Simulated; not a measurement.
C4H2Cl2Ge: results and run times by method

C4H2Cl2Ge (SMILES C#[C][Ge]([Cl])([Cl])[C]#C) has 9 atoms, and is taken here as neutral and with spin multiplicity 3, which need not be its ground state. A run at the ωB97/6-31G level (93 basis functions) took 69 s, on 4 threads of an Arm Neoverse V2.

Neighbour distances: Ge–Cl 2.13 Å, Ge–C 1.88 Å, C–C 1.20 Å, C–H 1.07 Å. Single points, computed with an electronic-structure code. Settings: unrestricted. Each run used 4 threads of an Arm Neoverse V2.

Method  Basis                        Energy (hartree)  Wall time
PBEsol  def2-mTZVPP (176 functions)  −3146.44603       1.7 min
ωB97    6-31G (93 functions)         −3150.42056       69 s

No cost ratio is given, since the runs differ in settings.

The ωB97/6-31G run was launched with:
    dft run in.yaml --threads 4 --pin off --events-out ev --progress --plain --max-ram 11315MiB

Times are wall-clock times, each measured once on a host shared with other jobs, which makes it rough. The times of the program are those of a development build of December 2026. Unless noted, its times include a search for a lower state from other starts. The results hold for the settings shown, and need not be converged.
